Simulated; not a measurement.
# How long does PBE0 take for C4H10O2?

C4H10O2 (SMILES C1CCOC1.O) has 16 atoms, and is taken here as neutral and with spin multiplicity 1. A geometry optimisation at the PBE0-D4/def2-TZVP level (246 basis functions) needed 58 s, on 4 threads of an Intel Xeon 6975P-C (Granite Rapids). Every run below took under five minutes.

Neighbour distances at the start: C–O 1.43 Å, C–C 1.54 to 1.55 Å, O–H 0.97 to 0.99 Å, C–H 1.11 to 1.12 Å. No bond of normal length joins C4H8O and H2O, which come within 1.85 Å. Geometry optimisations, computed with an electronic-structure code.
- PBE-D4 (def2-SVP, 134 functions): 27 s on 4 threads of an Arm Neoverse N1; energy −308.27759 hartree, dipole 1.75 D
- HF (6-31G*, 110 functions): 2.1 min on 4 threads of an Arm Neoverse N1; energy −306.99667 hartree, dipole 2.57 D
- PBE0-D4 (def2-TZVP, 246 functions): 58 s on 4 threads of an Intel Xeon 6975P-C (Granite Rapids); energy −308.66243 hartree, dipole 1.60 D

No ratio to PBE-D4/def2-SVP is drawn for PBE0-D4/def2-TZVP, since the runs differ in hardware and settings.

The PBE0-D4/def2-TZVP run was launched with `dft run input.yaml --threads 4 --pin off --max-ram 10240MiB --backend cpu --events-out ev --progress --plain --runs-dir out`.

Each time is the wall time of a single run on a host shared with other jobs, which makes it rough. The program was a development build of December 2026, and later builds may differ in speed. Unless noted, its times include a search for a lower state from other starts. The results hold for the settings shown, and need not be converged.
